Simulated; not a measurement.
# Timings for Li8: PBE, PBE0 and more

Li8 has 8 atoms, and is taken here as neutral and with spin multiplicity 1. A run at the PBE0/def2-TZVP level (112 basis functions) took 1.2 s, on 4 threads of an Arm Neoverse V1.

Neighbour distances: Li–Li 2.65 to 3.20 Å. Single points, run with an electronic-structure code. Settings: def2-TZVP (112 functions). Each run used 4 threads of an Arm Neoverse V1.
- PBE (no search from other starts; started from an earlier run): 1.1 s; energy −59.96565 hartree, HOMO–LUMO gap 0.65 eV
- r²SCAN (no search from other starts; started from an earlier run): 2.5 s; energy −60.09550 hartree, HOMO–LUMO gap 0.77 eV
- PBE0: 1.2 s; energy −59.99617 hartree, HOMO–LUMO gap 1.54 eV

No ratio to PBE is drawn for r²SCAN or PBE0, because of different settings or a start from an earlier run.

The PBE0 run was launched with `dft run in.yaml --threads 4 --pin off --events-out ev --progress --plain --max-ram 3916MiB`.

Times are wall-clock times, each measured once on a shared host, where other jobs can slow it. The times of the program are those of a development build of December 2026. Unless noted, its times include a search for a lower state from other starts. Results belong to these settings; their convergence is not shown here.
